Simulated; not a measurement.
# Timings for Ti34W: LDA, r²SCAN and more

The system is a supercell of composition Ti34W. A run at the r²SCAN level (35 atoms, 2×2×2 k mesh) took 58 s, on 8 threads of an Arm Neoverse V2. Every run below took under a minute.

Cell: 35 atoms, edges of 8.818, 8.818 and 9.297 Å, angles of 90°, 90° and 120°, 17.89 Å³ per atom. Single points with forces, computed with an electronic-structure code. Settings: a 2×2×2 k mesh; no spin polarisation. Each one ran with 8 threads of an Arm Neoverse V2.
- LDA (plane waves to 420 eV with PAW (an earlier set)): 23 s; no gap, largest force 0.152 eV/Å
- PBEsol (plane waves to 420 eV with PAW (an earlier set)): 24 s; no gap, largest force 0.077 eV/Å
- r²SCAN (plane waves to 500 eV with PAW (an earlier set)): 58 s; no gap, largest force 0.085 eV/Å

No ratio to LDA is drawn for r²SCAN, since the runs differ in settings.

The r²SCAN run was launched with `dft run input.yaml --threads 8 --pin off --max-ram 19783MiB --backend cpu --events-out ev --progress --plain --runs-dir out`.

Each time is the wall time of a single run on a shared host, where other jobs can slow it. The times of the program are those of a development build of December 2026. The results hold for the settings shown, and need not be converged.
